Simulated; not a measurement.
How long does B3LYP take for CH2AlBO?

CH2AlBO has 6 atoms, and is taken here as neutral and with spin multiplicity 1. A run at the B3LYP-D4/def2-TZVPP level (163 basis functions) needed 2.0 s, on 2 threads of an Arm Neoverse V2. Every run below took under a minute.

Neighbour distances include: Al–O 1.73 Å, C–O 1.24 Å, B–C 1.35 Å, Al–H 1.60 Å. Single points, run with an electronic-structure code. Settings: def2-TZVPP (163 functions). Hardware for each run: 2 threads of an Arm Neoverse V2.

Method     Energy (hartree)  HOMO–LUMO gap (eV)  Wall time
PBE-D4     −381.44446        –                   2.9 s
r²SCAN-D4  −381.63235        –                   3.5 s
B3LYP-D4   −381.77372        –                   2.0 s
PBE0-D4    −381.44993        1.87                2.0 s
ωB97M-V    −381.64891        –                   14 s

With matching settings and hardware, r²SCAN-D4 took about 1.2 times as long as PBE-D4, and ωB97M-V about 4.8 times.

The B3LYP-D4 run was launched with:
    dft run in.yaml --threads 2 --pin off --events-out ev --progress --plain --max-ram 4352MiB

Times are wall-clock times, each measured once on a host shared with other jobs, which makes it rough. The program was a development build of December 2026, and later builds may differ in speed. Unless noted, its times include a search for a lower state from other starts. Results belong to these settings; their convergence is not shown here.
